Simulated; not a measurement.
# Timings for CHCl2Si: HF and r²SCAN

CHCl2Si (SMILES Cl[C][SiH]Cl) has 5 atoms, and is taken here as neutral and with spin multiplicity 2. A run at the r²SCAN-D4/def2-SVP level (73 basis functions) needed 2.8 s, on 2 threads of an Intel Xeon Platinum 8259CL (Cascade Lake). Every run below took under ten seconds.

Neighbour distances: Si–Cl 2.01 Å, C–Cl 1.70 Å, Si–C 1.79 Å, Si–H 1.46 Å. Single points, computed with an electronic-structure code. Settings: unrestricted. Each one ran with 2 threads of an Intel Xeon Platinum 8259CL (Cascade Lake).
- r²SCAN-D4 (def2-SVP, 73 functions; no search from other starts): 2.8 s; energy −1247.98058 hartree
- HF (STO-3G, 33 functions): 0.75 s; energy −1232.64829 hartree

No ratio is drawn from the two times, since the runs differ in settings. ⟨S²⟩ of the unrestricted determinant reaches 1.49, against 0.75 for a pure spin state.

The r²SCAN-D4/def2-SVP run was launched with `dft run input.yaml --threads 2 --pin off --max-ram 4350MiB --events-out events.jsonl --progress --plain --runs-dir runs`.

Each time is the wall time of a single run on a host shared with other jobs, which makes it rough. The times of the program are those of a development build of December 2026. Unless noted, its times include a search for a lower state from other starts. Results belong to these settings; their convergence is not shown here.
